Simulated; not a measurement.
# Si3H4ClF at 11 levels of theory: results, times and hardware

Si3H4ClF (SMILES F[SiH]1[SiH2][SiH]1Cl) has 9 atoms, and is taken here as neutral and with spin multiplicity 1. A run at the CCSD(T)/def2-TZVPP level (255 basis functions) took 2.2 min, on 4 threads of an Arm Neoverse V2. Every run below took under five minutes.

Neighbour distances: Si–Cl 2.05 Å, Si–Si 2.28 to 2.36 Å, Si–F 1.60 Å, Si–H 1.48 to 1.49 Å. Single points, computed with an electronic-structure code. Each one ran with 4 threads of an Arm Neoverse V2.

| Method | Basis | Energy (hartree) | Correlation energy (hartree) | HOMO–LUMO gap (eV) | Dipole (D) | Wall time | Notes |
| --- | --- | --- | --- | --- | --- | --- | --- |
| LDA | def2-TZVPP (255 functions) | −1425.47044 | – | 3.28 | – | 1.4 s |  |
| revPBE-D4 | def2-TZVPP (255 functions) | −1430.80699 | – | 3.40 | – | 2.3 s |  |
| B97M-V | def2-TZVPP (255 functions) | −1430.71135 | – | 3.76 | – | 9.5 s |  |
| r²SCAN-D4 | def2-TZVPP (255 functions) | −1430.93643 | – | 3.75 | 1.09 | 6.0 s | also forces |
| BHLYP-D4 | def2-TZVPP (255 functions) | −1431.05464 | – | 7.19 | – | 4.0 s |  |
| HSE06-D4 | def2-TZVPP (255 functions) | −1430.44819 | – | 4.46 | – | 4.2 s |  |
| PBE0-D4 | def2-TZVPP (255 functions) | −1430.48008 | – | 5.22 | – | 3.8 s |  |
| B2PLYP | def2-TZVPP (255 functions) | −1430.53131 | – | – | – | 6.0 s | 21 frozen orbitals |
| MP2 | def2-QZVPP (457 functions) | −1429.11989 | −0.86180 | – | – | 20 s | 21 frozen orbitals |
| RPA@PBE | def2-TZVPP (255 functions) | −1429.48662 | −1.34974 | – | – | 5.5 s | 21 frozen orbitals |
| CCSD(T) | def2-TZVPP (255 functions) | −1429.09688 | −0.88259 | – | – | 2.2 min | 21 frozen orbitals |

On like hardware and at like settings, B2PLYP/def2-TZVPP took about 4.5 times as long as LDA/def2-TZVPP, RPA@PBE/def2-TZVPP about 4.1 times and CCSD(T)/def2-TZVPP about 97 times. No ratio to LDA/def2-TZVPP is drawn for r²SCAN-D4/def2-TZVPP or MP2/def2-QZVPP, since the runs differ in settings.

The CCSD(T)/def2-TZVPP run was launched with `dft run in.yaml --threads 4 --pin off --events-out ev --progress --plain --max-ram 10444MiB`.

Each time is the wall time of a single run on a shared host, where other jobs can slow it. The program was a development build of December 2026, and later builds may differ in speed. Unless noted, its times include a search for a lower state from other starts. Results belong to these settings; their convergence is not shown here.
